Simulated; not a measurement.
# What PBE and CCSD(T) cost for C2H5AlSi

C2H5AlSi has 9 atoms, and is taken here as neutral and with spin multiplicity 1. A run at the CCSD(T)/def2-TZVPP level (216 basis functions) finished in 65 s, on 2 threads of an Intel Xeon Platinum 8175M (Skylake). Every run below took under five minutes.

Neighbour distances include: Al–Si 2.36 Å, Al–C 1.84 Å, C–C 1.49 Å, Si–H 1.55 Å. Single points, run with an electronic-structure code. Settings: def2-TZVPP (216 functions). Each run used 2 threads of an Intel Xeon Platinum 8175M (Skylake).

| Method | Energy (hartree) | Correlation energy (hartree) | HOMO–LUMO gap (eV) | Wall time | Notes |
| --- | --- | --- | --- | --- | --- |
| PBE-D4 | −610.67644 | – | – | 3.5 s |  |
| r²SCAN-D4 | −610.95222 | – | – | 5.5 s |  |
| B3LYP-D4 | −611.11549 | – | – | 3.7 s |  |
| PBE0-D4 | −610.72235 | – | 2.03 | 4.0 s |  |
| ωB97M-V | −610.95932 | – | – | 10 s |  |
| CCSD(T) | −609.99276 | −0.61004 | – | 65 s | 12 frozen orbitals |

On like hardware and at like settings, r²SCAN-D4 took about 1.6 times as long as PBE-D4, ωB97M-V about 2.9 times and CCSD(T) about 19 times.

The CCSD(T) run was launched with `dft run in.yaml --threads 2 --pin off --events-out ev --progress --plain --max-ram 4352MiB`.

Times are wall-clock times, each measured once on a shared host, where other jobs can slow it. The program was a development build of December 2026, and later builds may differ in speed. Unless noted, its times include a search for a lower state from other starts. The results hold for the settings shown, and need not be converged.
